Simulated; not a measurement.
# How long does MP2 take for C7H11N?

C7H11N has 19 atoms, and is taken here with a charge of +1 and with spin multiplicity 2. A run at the MP2/def2-QZVPP level (786 basis functions) took 90 s, on one NVIDIA H100 GPU and 2 threads of an AMD EPYC 7R13 (Zen 3). Every run below took under five minutes.

Neighbour distances: C–N 1.15 Å, C–C 1.46 to 1.54 Å, C–H 1.09 to 1.10 Å. Single points, run with an electronic-structure code. Settings: unrestricted. Hardware for each run: one NVIDIA H100 GPU and 2 threads of an AMD EPYC 7R13 (Zen 3).

| Method | Basis | Energy (hartree) | Correlation energy (hartree) | Wall time | Notes |
| --- | --- | --- | --- | --- | --- |
| PBE-D4 | def2-TZVPP (402 functions) | −327.44159 | – | 13 s |  |
| r²SCAN-D4 | def2-TZVPP (402 functions) | −327.66698 | – | 22 s |  |
| B3LYP-D4 | def2-TZVPP (402 functions) | −327.88391 | – | 10 s |  |
| PBE0-D4 | def2-TZVPP (402 functions) | −327.46585 | – | 12 s |  |
| ωB97M-V | def2-TZVPP (402 functions) | −327.68965 | – | 24 s |  |
| B2PLYP | def2-TZVPP (402 functions) | −327.54859 | – | 10 s | 8 frozen orbitals |
| MP2 | def2-TZVPP (402 functions) | −326.97103 | −1.29327 | 45 s | 8 frozen orbitals |
| MP2 | def2-QZVPP (786 functions) | −327.06777 | −1.37569 | 90 s | 8 frozen orbitals |

No ratio to PBE-D4/def2-TZVPP is drawn for the higher levels, because of different settings or searches for a lower state.

The MP2/def2-QZVPP run was launched with `dft run in.yaml --threads 2 --pin off --events-out ev --progress --plain --max-ram 22528MiB --backend cuda --devices 0, --max-vram 18GiB`.

Each time is the wall time of a single run on a shared host, where other jobs can slow it. Other jobs may have used the GPU too. The times of the program are those of a development build of December 2026. Unless noted, its times include a search for a lower state from other starts. Results belong to these settings; their convergence is not shown here.
